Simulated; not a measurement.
# How long does CCSD(T) take for CH5AlF2Si?

CH5AlF2Si has 10 atoms, and is taken here as neutral and with spin multiplicity 1. A run at the CCSD(T)/def2-SVP level (103 basis functions) needed 7.2 s, on 2 threads of an Arm Neoverse V1. Every run below took under ten seconds.

Neighbour distances include: Al–Si 2.75 Å, Si–F 1.76 Å, Al–F 1.69 to 2.02 Å, Si–C 1.83 Å. Single points, computed with an electronic-structure code. Each run used 2 threads of an Arm Neoverse V1.
- MP2 (def2-TZVPP, 247 functions; 13 frozen orbitals): 5.4 s; energy −771.67111 hartree, correlation energy −0.88250 hartree
- CCSD(T) (def2-SVP, 103 functions; 13 frozen orbitals): 7.2 s; energy −771.03610 hartree, correlation energy −0.73466 hartree

No ratio is drawn from the two times, since the runs differ in settings.

Another geometry was used too. Neighbour distances include: Al–Si 2.72 Å, Si–F 1.79 Å, Al–F 1.65 to 1.90 Å, Si–C 1.87 Å. Single point, run with an electronic-structure code. Settings: def2-SVP (103 functions); no search from other starts. r²SCAN-D4 took 2.2 s on 2 threads of an Arm Neoverse V1. Result: energy −772.34887 hartree.

The CCSD(T)/def2-SVP run was launched with `dft run input.yaml --threads 2 --pin off --max-ram 4350MiB --events-out events.jsonl --progress --plain --runs-dir runs`.

Times are wall-clock times, each measured once on a shared host, where other jobs can slow it. The program was a development build of December 2026, and later builds may differ in speed. Unless noted, its times include a search for a lower state from other starts. The results hold for the settings shown, and need not be converged.
